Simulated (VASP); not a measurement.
# TbP at 2 levels of theory: results, times and hardware

The system is a crystal of composition TbP. A run at the r²SCAN level (2 atoms, 10×10×10 k mesh) finished in 38 min in VASP, with 1 MPI rank on an Intel Xeon.

Cell: 2 atoms, space group F-43m, edges of 4.457 Å, angles of 60°, 31.31 Å³ per atom. Single points with populations, computed with VASP 6.6.1. Settings: spin-polarised. Each one ran with 1 MPI rank on an Intel Xeon.

| Method | Basis | k mesh | Gap (eV) | Pressure (GPa) | Net moment (μB) | Wall time |
| --- | --- | --- | --- | --- | --- | --- |
| PBE | PAW (P, Tb), 600 eV | 6×6×6 | 0.28 | 0.0 | 6.00 | 2.9 min |
| r²SCAN | PAW (P, Tb), 800 eV | 10×10×10 | 1.11 | −0.4 | 6.00 | 38 min |

No cost ratio is given, since the runs differ in settings. The time of r²SCAN includes a first step with PBE, which took 24 min.

Each step of the r²SCAN run was launched with `mpirun -np 1 vasp_std > vasp.out`.

Times are wall-clock times, each measured once on a shared host, where other jobs can slow it. Gaps are read on the k mesh, which can miss the band edges. Some runs may not have reached the lowest state. The results hold for the settings shown, and need not be converged.
